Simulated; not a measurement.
# TaZn2N3 at 2 levels of theory: results, times and hardware

The system is a crystal of composition TaZn2N3. A relaxation of cell and atoms at the r²SCAN+rVV10 level (6 atoms, 12×12×4 k mesh) needed 2.4 min, on 2 threads of an Intel Xeon at 2.7 GHz. Every run below took under five minutes.

Starting cell: 6 atoms, space group P3m1, edges of 3.343, 3.343 and 7.877 Å, angles of 90°, 90° and 120°, 12.71 Å³ per atom. Relaxation of cell and atoms, run with an electronic-structure code. Settings: plane waves to 500 eV with PAW; a 12×12×4 k mesh; no spin polarisation. r²SCAN+rVV10 took 2.4 min on 2 threads of an Intel Xeon at 2.7 GHz. Result: relaxed volume 12.71 Å³/atom, no gap.

Starting cell: 6 atoms, space group P1, edges of 3.336, 3.395 and 7.831 Å, angles of 89.9°, 90.4° and 120.6°, 12.72 Å³ per atom. Relaxation of cell and atoms, computed with an electronic-structure code. Settings: plane waves to 420 eV with PAW; a 6×6×2 k mesh; no spin polarisation. PBEsol took 60 s on 2 threads of an Intel Xeon at 2.7 GHz. Result: relaxed volume 12.68 Å³/atom, no gap.

The r²SCAN+rVV10 run was launched with `dft run input.yaml --threads 2 --pin off --max-ram 2211MiB --backend cpu --events-out ev --progress --plain --runs-dir out`.

Times are wall-clock times, each measured once on a shared host, where other jobs can slow it. The program was a development build of December 2026, and later builds may differ in speed. The results hold for the settings shown, and need not be converged.
